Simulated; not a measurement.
# TaB31N32: results and run times by method

The system is a supercell of composition TaB31N32. A run at the HSE06 level (64 atoms, 1×1×1 shifted k mesh) took 52 s, on 7 threads of an Arm Neoverse V2. Every run below took under a minute.

Cell: 64 atoms, edges of 7.212 Å, angles of 90°, 5.86 Å³ per atom. Single points with forces, populations and analysis of states, computed with an electronic-structure code. Settings: a 1×1×1 shifted k mesh; no spin polarisation; symmetry off. Each one ran with 7 threads of an Arm Neoverse V2.
- r²SCAN (plane waves to 500 eV with PAW): 11 s; gap 0.75 eV, largest force 0.247 eV/Å
- HSE06 (plane waves to 420 eV with PAW): 52 s; gap 1.69 eV, largest force 0.290 eV/Å

No cost ratio is given, since the runs differ in settings.

The HSE06 run was launched with `dft run in.yaml --threads 7 --pin off --max-ram 13300MiB --runs-dir r --events-out ev --progress --plain`.

Each time is the wall time of a single run on a host shared with other jobs, which makes it rough. The program was a development build of December 2026, and later builds may differ in speed. Gaps lie between the cell's highest filled and lowest empty level on the k mesh. The 1×1×1 mesh is coarse, and a denser one would cost more. Results belong to these settings; their convergence is not shown here.
